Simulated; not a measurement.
# How long does HSE06 take for Si12NHO23?

The system is a supercell of composition Si12NHO23 with a charge of −1 per cell. A run at the HSE06 level (37 atoms, 1×1×1 shifted k mesh) needed 64 s, on 8 threads of an Arm Neoverse V2, building on an earlier run.

Cell: 37 atoms, edges of 7.454, 7.454 and 10.042 Å, angles of 70.3°, 70.3° and 71.4°, 13.00 Å³ per atom. Single points with forces, computed with an electronic-structure code. Settings: a 1×1×1 shifted k mesh; spin-polarised; total moment held. Hardware for each run: 8 threads of an Arm Neoverse V2.

| Method | Basis | Gap (eV) | Largest force (eV/Å) | Net moment (μB) | Wall time | Notes |
| --- | --- | --- | --- | --- | --- | --- |
| PBE | PAW (an earlier set), 550 eV | 0.08 | 0.008 | 1.00 | 9.4 s |  |
| r²SCAN | PAW (an earlier set), 500 eV | 0.12 | 0.318 | 1.00 | 15 s |  |
| HSE06 | PAW (an earlier set), 420 eV | 0.45 | 0.386 | 1.00 | 64 s | started from an earlier run; also populations, field gradients and analysis of states |

No ratio to PBE is drawn for r²SCAN or HSE06, since the runs differ in settings. At one k point in this cell, the results of HSE06 may be off.

The HSE06 run was launched with `dft run input.yaml --threads 8 --pin off --max-ram 19783MiB --backend cpu --events-out ev --progress --plain --runs-dir out`.

Each time is the wall time of a single run on a host shared with other jobs, which makes it rough. The times of the program are those of a development build of December 2026. With spin, its times can include a search for a lower state. Gaps lie between the cell's highest filled and lowest empty level on the k mesh. The 1×1×1 mesh is coarse, and a denser one would cost more. The results hold for the settings shown, and need not be converged.
